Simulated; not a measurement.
# C3H6BF: results and run times by method

C3H6BF (SMILES BC=C(C)F) has 11 atoms, and is taken here as neutral and with spin multiplicity 1. A run at the CCSD(T)/def2-TZVPP level (239 basis functions) finished in 2.9 min, on 4 threads of an Arm Neoverse N1. Every run below took under five minutes.

Neighbour distances include: C–F 1.33 Å, C–C 1.34 to 1.48 Å, B–C 1.52 Å, C–H 1.09 Å. Single points, computed with an electronic-structure code. Each one ran with 4 threads of an Arm Neoverse N1.

| Method | Basis | Energy (hartree) | Correlation energy (hartree) | HOMO–LUMO gap (eV) | Dipole (D) | Wall time | Notes |
| --- | --- | --- | --- | --- | --- | --- | --- |
| BLYP-D4 | def2-TZVPP (239 functions) | −242.61913 | – | 3.99 | – | 2.9 s |  |
| revPBE-D4 | def2-TZVPP (239 functions) | −242.62988 | – | 4.03 | – | 2.7 s |  |
| B97M-V | def2-TZVPP (239 functions) | −242.66489 | – | 4.47 | – | 12 s |  |
| r²SCAN-D4 | def2-TZVPP (239 functions) | −242.55289 | – | 4.45 | 2.90 | 6.5 s | also forces |
| CAM-B3LYP-D4 | def2-TZVPP (239 functions) | −242.58213 | – | 8.41 | – | 4.2 s |  |
| HSE06-D4 | def2-TZVPP (239 functions) | −242.39641 | – | 5.26 | – | 3.7 s |  |
| PBE0-D4 | def2-TZVPP (239 functions) | −242.40992 | – | 6.03 | – | 3.5 s |  |
| PBE-QIDH | def2-TZVPP (239 functions) | −242.36832 | – | – | – | 7.5 s | 5 frozen orbitals |
| MP2 | def2-QZVPP (465 functions) | −242.19919 | −0.90023 | – | – | 29 s | 5 frozen orbitals |
| RPA@PBE | def2-TZVPP (239 functions) | −242.61464 | −1.38015 | – | – | 7.0 s | 5 frozen orbitals |
| CCSD(T) | def2-TZVPP (239 functions) | −242.19991 | −0.91179 | – | – | 2.9 min | 5 frozen orbitals |

On like hardware and at like settings, PBE-QIDH/def2-TZVPP took about 2.6 times as long as BLYP-D4/def2-TZVPP, RPA@PBE/def2-TZVPP about 2.4 times and CCSD(T)/def2-TZVPP about 59 times. No ratio to BLYP-D4/def2-TZVPP is drawn for r²SCAN-D4/def2-TZVPP or MP2/def2-QZVPP, since the runs differ in settings.

The CCSD(T)/def2-TZVPP run was launched with `dft run in.yaml --threads 4 --pin off --events-out ev --progress --plain --max-ram 10444MiB`.

Each time is the wall time of a single run on a host shared with other jobs, which makes it rough. The program was a development build of December 2026, and later builds may differ in speed. Unless noted, its times include a search for a lower state from other starts. The results hold for the settings shown, and need not be converged.
